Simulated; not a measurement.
# How long does CCSD(T) take for C2H6Ag?

C2H6Ag has 9 atoms, and is taken here with a charge of +1 and with spin multiplicity 1. A run at the CCSD(T)/def2-TZVPPD level (232 basis functions) needed 2.6 min, on 4 threads of an Arm Neoverse V1.

Neighbour distances: Ag–C 2.61 Å, C–C 1.52 Å, C–H 1.09 to 1.12 Å. Single points, computed with an electronic-structure code. Settings: def2-TZVPPD (232 functions); core potential. Each one ran with 4 threads of an Arm Neoverse V1.

| Method | Energy (hartree) | Correlation energy (hartree) | HOMO–LUMO gap (eV) | Wall time | Notes |
| --- | --- | --- | --- | --- | --- |
| PBE-D4 | −226.46098 | – | – | 2.7 s |  |
| r²SCAN-D4 | −226.56288 | – | – | 4.1 s |  |
| B3LYP-D4 | −226.63805 | – | – | 2.9 s |  |
| PBE0-D4 | −226.46850 | – | 5.62 | 2.7 s |  |
| ωB97M-V | −226.45185 | – | – | 8.5 s |  |
| CCSD(T) | −226.19103 | −1.03605 | – | 2.6 min | 2 frozen orbitals |

With matching settings and hardware, r²SCAN-D4 took about 1.5 times as long as PBE-D4, ωB97M-V about 3.2 times and CCSD(T) about 58 times.

The CCSD(T) run was launched with `dft run in.yaml --threads 4 --pin off --events-out ev --progress --plain --max-ram 9574MiB`.

Each time is the wall time of a single run on a shared host, where other jobs can slow it. The program was a development build of December 2026, and later builds may differ in speed. Unless noted, its times include a search for a lower state from other starts. The results hold for the settings shown, and need not be converged.
